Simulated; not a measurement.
# CH6NO2 at 11 levels of theory: results, times and hardware

CH6NO2 (SMILES O=CO.[NH4+]) has 10 atoms, and is taken here with a charge of +1 and with spin multiplicity 1. A run at the CCSD(T)/def2-TZVPPD level (256 basis functions) needed 61 s, on 4 threads of an Intel Xeon Platinum 8375C (Ice Lake).

Neighbour distances: C–O 1.18 to 1.38 Å, O–H 0.97 Å, N–H 1.02 to 1.05 Å, C–H 1.10 Å. No bond of normal length joins NH4 and CH2O2, which come within 1.70 Å. Single points, run with an electronic-structure code. Each run used 4 threads of an Intel Xeon Platinum 8375C (Ice Lake).

| Method | Basis | Energy (hartree) | Correlation energy (hartree) | HOMO–LUMO gap (eV) | Wall time | Notes |
| --- | --- | --- | --- | --- | --- | --- |
| BLYP-D4 | def2-TZVPPD (256 functions) | −246.73911 | – | – | 1.4 s |  |
| PBE-D4 | def2-TZVPPD (256 functions) | −246.51644 | – | – | 1.5 s |  |
| B97M-V | def2-TZVPPD (256 functions) | −246.72768 | – | – | 4.2 s |  |
| r²SCAN-D4 | def2-TZVPPD (256 functions) | −246.65867 | – | – | 2.2 s |  |
| HF | STO-3G (26 functions) | −242.11559 | – | – | 0.10 s |  |
| HSE06-D4 | def2-TZVPPD (256 functions) | −246.50564 | – | – | 1.7 s |  |
| PBE0-D4 | def2-TZVPPD (256 functions) | −246.51760 | – | 7.39 | 1.6 s |  |
| ωB97M-V | def2-TZVPPD (256 functions) | −246.69378 | – | – | 4.6 s |  |
| B2PLYP | def2-TZVPPD (256 functions) | −246.61298 | – | – | 3.7 s | 4 frozen orbitals |
| MP2 | def2-QZVPPD (456 functions) | −246.36379 | −0.92629 | – | 11 s | 4 frozen orbitals |
| CCSD(T) | def2-TZVPPD (256 functions) | −246.34566 | −0.91873 | – | 61 s | 4 frozen orbitals |

At the same numerical settings on the same kind of machine, ωB97M-V/def2-TZVPPD took about 3.0 times as long as PBE-D4/def2-TZVPPD, B2PLYP/def2-TZVPPD about 2.5 times and CCSD(T)/def2-TZVPPD about 41 times. No ratio to PBE-D4/def2-TZVPPD is drawn for MP2/def2-QZVPPD, since the runs differ in settings.

The CCSD(T)/def2-TZVPPD run was launched with `dft run in.yaml --threads 4 --pin off --events-out ev --progress --plain --max-ram 9574MiB`.

Each time is the wall time of a single run on a host shared with other jobs, which makes it rough. The program was a development build of December 2026, and later builds may differ in speed. Unless noted, its times include a search for a lower state from other starts. The results hold for the settings shown, and need not be converged.
